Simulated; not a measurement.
# The cost of calculations on GaSiH6O

GaSiH6O has 9 atoms, and is taken here as neutral and with spin multiplicity 2. A run at the MP2/def2-SVP level (94 basis functions) finished in 2.2 s, on 1 thread of an Arm Neoverse V1. Every run below took under ten seconds.

Neighbour distances include: Ga–O 2.24 Å, Si–O 1.71 Å, Ga–H 1.61 Å, Si–H 1.48 to 1.49 Å. Single points, computed with an electronic-structure code. Settings: def2-SVP (94 functions); unrestricted. Hardware for each run: 1 thread of an Arm Neoverse V1.
- PBE: 4.2 s; energy −2292.21031 hartree
- HF: 2.1 s; energy −2290.13063 hartree
- B3LYP: 5.7 s; energy −2292.82937 hartree
- MP2 (15 frozen orbitals): 2.2 s; energy −2290.63532 hartree, correlation energy −0.50469 hartree

No ratio to PBE is drawn for B3LYP or MP2, because of different settings or searches for a lower state.

The MP2 run was launched with `dft run input.yaml --threads 1 --pin off --max-ram 3480MiB --events-out events.jsonl --progress --plain --runs-dir runs`.

Times are wall-clock times, each measured once on a shared host, where other jobs can slow it. The program was a development build of December 2026, and later builds may differ in speed. Unless noted, its times include a search for a lower state from other starts. Results belong to these settings; their convergence is not shown here.
